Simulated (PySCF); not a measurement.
GeSi2H6O2F2: results and run times by method

GeSi2H6O2F2 (SMILES O[SiH](O)[Ge]([F])([F])[SiH3]) has 13 atoms, and is taken here as neutral and with spin multiplicity 1. An NMR calculation at the PBE0/pcSseg-1 level (187 basis functions) finished in 67 s in PySCF, on 1 thread of an AMD EPYC. Every run below took under five minutes.

Neighbour distances include: Ge–Si 2.38 to 2.41 Å, Ge–F 1.82 to 1.85 Å, Si–O 1.62 Å, Si–H 1.46 to 1.47 Å. NMR calculations, computed with PySCF 2.14.0 (with in-house routines). Settings: density fitting. Each one ran with 1 thread of an AMD EPYC.

Method     Basis                     Mean H shielding (ppm)  HOMO–LUMO gap (eV)  Wall time  Notes
BHandHLYP  6-31G* (136 functions)    28.67                   8.38                42 s       continuum solvent, tetrahydrofuran
PBE0       pcSseg-1 (187 functions)  27.92                   6.31                67 s       also field gradients

No ratio is drawn from the two times, since the runs differ in settings.

Times are wall-clock times, each measured once on a shared host, where other jobs can slow it. Results belong to these settings; their convergence is not shown here.
